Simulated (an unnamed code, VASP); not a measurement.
# What PBE and G₀W₀@PBE cost for KAgCl2

The system is a crystal of composition KAgCl2. A run at the G₀W₀@PBE level (4 atoms, 2×2×2 k mesh) finished in 6.9 min in VASP, with 1 MPI rank on an Intel Xeon.

Cell: 4 atoms, space group R-3m, edges of 7.098 Å, angles of 34.4°, 25.44 Å³ per atom. Single points, run with VASP 6.6.1. Settings: no spin polarisation.

| Method | Basis | k mesh | Gap (eV) | Pressure (GPa) | Largest force (eV/Å) | Wall time | Hardware | Notes |
| --- | --- | --- | --- | --- | --- | --- | --- | --- |
| PBE | PAW (Ag, Cl, K_sv), 520 eV | 8×8×8 | 2.57 | 1.1 | 0.004 | 6.0 min | 1 MPI rank, Intel Xeon Platinum 8259CL (Cascade Lake) | also forces and stress |
| r²SCAN | PAW (Ag, Cl, K_sv), 520 eV | 8×8×8 | 3.08 | 0.0 | 0.006 | 29 min | 1 MPI rank, Intel Xeon Platinum 8259CL (Cascade Lake) | also forces and stress |
| HSE06 | PAW (Ag, Cl, K_sv), 400 eV | 4×4×4 | 4.09 | 0.8 | 0.040 | 1.9 h | 1 MPI rank, Intel Xeon | also forces and stress |
| G₀W₀@LDA | PAW (Ag_GW, Cl_GW, K_sv_GW), 500 eV | 4×4×4 | 4.52 | – | – | 70 min | 1 MPI rank, Intel Xeon | 283 bands; screening to 100 eV; PRECFOCK = Fast |
| G₀W₀@PBE | PAW (Ag_GW, Cl_GW, K_sv_GW), 500 eV | 2×2×2 | 4.58 | – | – | 6.9 min | 1 MPI rank, Intel Xeon | 283 bands; screening to 100 eV; PRECFOCK = Fast |

No ratio to PBE is drawn for the higher levels, because of different hardware or settings or possibly different loads on the hosts. The gap is 0.51 eV wider with r²SCAN than with PBE. The 4.52 eV of G₀W₀@LDA is a quasiparticle gap; its starting point has 2.27 eV. The times of r²SCAN and HSE06 include a first step with PBE, which took 5.0 min and 49 s. Of the 6.9 min for G₀W₀@PBE, the GW step itself took 3.2 min.

The cell is the same as above. Single points with forces and stress, run with the unnamed code. Settings: no spin polarisation.

| Method | Basis | k mesh | Gap (eV) | Pressure (GPa) | Largest force (eV/Å) | Notes |
| --- | --- | --- | --- | --- | --- | --- |
| PBE | PAW, 420 eV | 8×8×8 | 2.58 | 1.2 | 0.018 | also bands on a path |
| r²SCAN | PAW, 500 eV | 6×6×6 | 3.12 | 0.0 | 0.003 |  |
| HSE06 | PAW, 420 eV | 4×4×4 | 4.11 | 0.9 | 0.058 |  |

No ratio to PBE is drawn for r²SCAN or HSE06, since the runs differ in hardware and settings.

Each step of the G₀W₀@PBE run was launched with `mpirun -np 1 vasp_std > vasp.out`.

Each time is the wall time of a single run on a host shared with other jobs, which makes it rough. Gaps are read on the k mesh, which can miss the band edges. The 2×2×2 mesh is coarse, and a denser one would cost more. The results hold for the settings shown, and need not be converged.
